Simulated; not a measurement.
# TiO2 at 2 levels of theory: results, times and hardware

The system is a crystal of composition TiO2. A relaxation of the atoms at the r²SCAN level (6 atoms, 7×7×7 k mesh) finished in 20 s, on 8 threads of an Intel Xeon Platinum 8259CL (Cascade Lake).

Starting cell: 6 atoms, space group I4_1/amd, edges of 5.414 Å, angles of 138.4°, 138.5° and 60.3°, 11.53 Å³ per atom. Relaxations of the atoms, run with an electronic-structure code. Settings: a 7×7×7 k mesh; no spin polarisation.

| Method | Basis | Gap (eV) | Wall time | Hardware |
| --- | --- | --- | --- | --- |
| PBE | PAW, 420 eV | 1.98 | 4.3 s | 8 threads, Intel Xeon Platinum 8488C (Sapphire Rapids) |
| r²SCAN | PAW, 500 eV | 2.37 | 20 s | 8 threads, Intel Xeon Platinum 8259CL (Cascade Lake) |

No ratio is drawn from the two times, since the runs differ in hardware and settings.

The r²SCAN run was launched with `dft run input.yaml --threads 8 --pin off --max-ram 16384MiB --backend cpu --events-out ev --progress --plain --runs-dir out`.

Each time is the wall time of a single run on a host shared with other jobs, which makes it rough. The times of the program are those of a development build of December 2026. Gaps are read on the k mesh, which can miss the band edges. The results hold for the settings shown, and need not be converged.
